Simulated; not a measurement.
# Timings for C2H12OSi3: r²SCAN, CCSD(T) and more

C2H12OSi3 (SMILES CO[SiH](C)[SiH2][SiH3]) has 18 atoms, and is taken here as neutral and with spin multiplicity 1. A run at the CCSD(T)/def2-SVP level (156 basis functions) took 55 s, on 2 threads of an Arm Neoverse V2. Every run below took under a minute.

Neighbour distances include: Si–Si 2.36 to 2.37 Å, Si–O 1.68 Å, Si–C 1.88 Å, C–O 1.41 Å. Single points, computed with an electronic-structure code. Each one ran with 2 threads of an Arm Neoverse V2.

| Method | Basis | Energy (hartree) | Correlation energy (hartree) | Wall time | Notes |
| --- | --- | --- | --- | --- | --- |
| MP2 | def2-TZVPP (387 functions) | −1025.48526 | −0.96829 | 20 s | 18 frozen orbitals |
| CCSD(T) | def2-SVP (156 functions) | −1024.91593 | −0.89112 | 55 s | 18 frozen orbitals |

No cost ratio is given, since the runs differ in settings.

Another geometry was used too. Neighbour distances include: Si–Si 2.30 to 2.32 Å, Si–O 1.63 Å, Si–C 1.91 Å, C–O 1.39 Å. Single point, run with an electronic-structure code. Settings: def2-SVP (156 functions); no search from other starts. r²SCAN-D4 took 4.2 s on 2 threads of an Arm Neoverse V2. Result: energy −1026.59416 hartree, HOMO–LUMO gap 5.82 eV.

The CCSD(T)/def2-SVP run was launched with `dft run input.yaml --threads 2 --pin off --max-ram 5220MiB --events-out events.jsonl --progress --plain --runs-dir runs`.

Times are wall-clock times, each measured once on a host shared with other jobs, which makes it rough. The times of the program are those of a development build of December 2026. Unless noted, its times include a search for a lower state from other starts. The results hold for the settings shown, and need not be converged.
